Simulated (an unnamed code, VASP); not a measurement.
# What r²SCAN cost for HfNb

The system is a crystal of composition HfNb. A relaxation of cell and atoms at the r²SCAN level (2 atoms, 12×12×12 k mesh) finished in 49 s in the unnamed code, on 1 thread of an Arm Neoverse V2.

Starting cell: 2 atoms, space group Pm-3m, edges of 3.361 Å, angles of 90°, 18.98 Å³ per atom. Relaxation of cell and atoms, computed with the unnamed code. Settings: plane waves to 500 eV with PAW; a 12×12×12 k mesh; no spin polarisation. r²SCAN took 49 s on 1 thread of an Arm Neoverse V2. Result: relaxed volume 19.83 Å³/atom, no gap.

Another cell: 2 atoms, space group Pm-3m, edges of 3.373 Å, angles of 90°, 19.18 Å³ per atom. Single point with fields on a grid, computed with VASP 6.6.1. Settings: plane waves to 500 eV with PAW (Hf_pv, Nb_sv); a 12×12×12 k mesh; no spin polarisation; PBEsol. Result: no gap, pressure −0.4 GPa.

The r²SCAN run was launched with `dft run input.yaml --threads 1 --pin off --max-ram 2560MiB --backend cpu --events-out ev --progress --plain --runs-dir out`.

Each time is the wall time of a single run on a shared host, where other jobs can slow it. The times of the unnamed code are those of a development build of December 2026. The results hold for the settings shown, and need not be converged.
